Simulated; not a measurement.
# How long does r²SCAN take for CH2AlSeSi?

CH2AlSeSi has 6 atoms, and is taken here as neutral and with spin multiplicity 2. A run at the r²SCAN-D4/def2-SVP level (92 basis functions) finished in 32 s, on 2 threads of an Arm Neoverse V2.

Neighbour distances include: Al–Si 2.48 Å, Si–C 1.81 Å, Al–C 1.97 Å, Si–H 1.48 Å. No bond of normal length joins CH2AlSi and Se, which come within 18.11 Å. Single points, computed with an electronic-structure code. Settings: unrestricted. Each one ran with 2 threads of an Arm Neoverse V2.
- r²SCAN-D4 (def2-SVP, 92 functions; no search from other starts): 32 s; energy −2972.02297 hartree
- HF (STO-3G, 43 functions): 4.8 s; energy −2936.50284 hartree

No ratio is drawn from the two times, since the runs differ in settings. ⟨S²⟩ of the unrestricted determinant reaches 2.46, against 0.75 for a pure spin state.

The r²SCAN-D4/def2-SVP run was launched with `dft run input.yaml --threads 2 --pin off --max-ram 4350MiB --events-out events.jsonl --progress --plain --runs-dir runs`.

Each time is the wall time of a single run on a host shared with other jobs, which makes it rough. The program was a development build of December 2026, and later builds may differ in speed. Unless noted, its times include a search for a lower state from other starts. The results hold for the settings shown, and need not be converged.
